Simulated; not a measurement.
# C2AlF: results and run times by method

C2AlF has 4 atoms, and is taken here as neutral and with spin multiplicity 1. A run at the CCSD(T)/def2-TZVPP level (135 basis functions) finished in 9.0 s, on 2 threads of an Intel Xeon Platinum 8259CL (Cascade Lake). Every run below took under ten seconds.

Neighbour distances: Al–C 1.95 Å, C–F 1.27 Å, C–C 1.22 Å. Single points, computed with an electronic-structure code. Settings: def2-TZVPP (135 functions). Each run used 2 threads of an Intel Xeon Platinum 8259CL (Cascade Lake).
- PBE-D4: 1.6 s; energy −418.13355 hartree
- r²SCAN-D4: 3.0 s; energy −418.33375 hartree
- B3LYP-D4: 1.9 s; energy −418.48220 hartree
- PBE0-D4: 2.0 s; energy −418.14992 hartree, HOMO–LUMO gap 4.63 eV
- ωB97M-V: 6.0 s; energy −418.39688 hartree
- CCSD(T) (8 frozen orbitals): 9.0 s; energy −417.69888 hartree, correlation energy −0.63009 hartree

At the same numerical settings on the same kind of machine, r²SCAN-D4 took about 1.9 times as long as PBE-D4, ωB97M-V about 3.8 times and CCSD(T) about 5.6 times.

The CCSD(T) run was launched with `dft run in.yaml --threads 2 --pin off --events-out ev --progress --plain --max-ram 4352MiB`.

Each time is the wall time of a single run on a shared host, where other jobs can slow it. The program was a development build of December 2026, and later builds may differ in speed. Unless noted, its times include a search for a lower state from other starts. Results belong to these settings; their convergence is not shown here.
